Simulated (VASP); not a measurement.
V2O5 at 2 levels of theory: results, times and hardware

The system is a crystal of composition V2O5. A run at the r²SCAN level (14 atoms, 6×6×2 k mesh) needed 37 min in VASP, with 1 MPI rank on an Intel Xeon Platinum 8488C (Sapphire Rapids).

Cell: 14 atoms, space group Cmcm, edges of 5.327, 5.327 and 11.443 Å, angles of 90°, 90° and 141.2°, 14.53 Å³ per atom. Single points with forces, stress and field gradients, computed with VASP 6.6.1. Settings: plane waves to 520 eV with PAW (O, V_sv); a 6×6×2 k mesh; no spin polarisation. Each run used 1 MPI rank on an Intel Xeon Platinum 8488C (Sapphire Rapids).

Method  Gap (eV)  Pressure (GPa)  Largest force (eV/Å)  Wall time
PBE     2.12      2.7             0.150                 13 min
r²SCAN  2.46      −1.1            0.405                 37 min

No cost ratio is given, since the runs differ in settings. The gap is 0.34 eV wider with r²SCAN than with PBE. The time of r²SCAN includes a first step with PBE, which took 9.9 min.

Each step of the r²SCAN run was launched with:
    mpirun -np 1 vasp_std > vasp.out

Each time is the wall time of a single run on a shared host, where other jobs can slow it. Gaps are read on the k mesh, which can miss the band edges. Results belong to these settings; their convergence is not shown here.
